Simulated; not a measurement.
# What PBE and r²SCAN cost for ZrTaO4

The system is a crystal of composition ZrTaO4. A run at the r²SCAN level (12 atoms, 6×6×6 k mesh) needed 2.0 min, on 1 thread of an Intel Xeon at 2.7 GHz.

Starting cell: 12 atoms, space group P2_1, edges of 5.111, 5.143 and 5.339 Å, angles of 90°, 101.7° and 90°, 11.45 Å³ per atom. Relaxation of cell and atoms, run with an electronic-structure code. Settings: plane waves to 420 eV with PAW; a 6×6×6 k mesh; no spin polarisation. PBE took 12 min on 1 thread of an Intel Xeon at 2.7 GHz. Result: relaxed volume 11.48 Å³/atom, no gap.

Another cell: 12 atoms, space group P2_1, edges of 5.127, 5.136 and 5.349 Å, angles of 90°, 102.2° and 90°, 11.48 Å³ per atom. Single point with forces and stress, computed with an electronic-structure code. Settings: plane waves to 500 eV with PAW; a 6×6×6 k mesh; no spin polarisation. r²SCAN took 2.0 min on 1 thread of an Intel Xeon at 2.7 GHz. Result: no gap, pressure −4.8 GPa, largest force 0.125 eV/Å.

The r²SCAN run was launched with `dft run input.yaml --threads 1 --pin off --max-ram 2560MiB --backend cpu --events-out ev --progress --plain --runs-dir out`.

Times are wall-clock times, each measured once on a host shared with other jobs, which makes it rough. The program was a development build of December 2026, and later builds may differ in speed. Results belong to these settings; their convergence is not shown here.
